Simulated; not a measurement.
# How long does r²SCAN take for C3H8LiSn?

C3H8LiSn (SMILES [Li][SnH+][CH2]CC) has 13 atoms, and is taken here with a charge of +1 and with spin multiplicity 1. A run at the r²SCAN-D4/def2-SVP level (117 basis functions) took 5.4 s, on 2 threads of an Arm Neoverse N1. Every run below took under ten seconds.

Neighbour distances include: Sn–C 2.23 Å, Li–Sn 2.91 Å, C–C 1.53 Å, Sn–H 1.76 Å. Single points, computed with an electronic-structure code. Each run used 2 threads of an Arm Neoverse N1.

| Method | Basis | Energy (hartree) | Wall time | Notes |
| --- | --- | --- | --- | --- |
| r²SCAN-D4 | def2-SVP (117 functions) | −340.62102 | 5.4 s | no search from other starts; core potential |
| HF | STO-3G (55 functions) | −6087.39657 | 0.95 s |  |

No cost ratio is given, since the runs differ in settings.

The r²SCAN-D4/def2-SVP run was launched with `dft run input.yaml --threads 2 --pin off --max-ram 4350MiB --events-out events.jsonl --progress --plain --runs-dir runs`.

Times are wall-clock times, each measured once on a shared host, where other jobs can slow it. The program was a development build of December 2026, and later builds may differ in speed. Unless noted, its times include a search for a lower state from other starts. The results hold for the settings shown, and need not be converged.
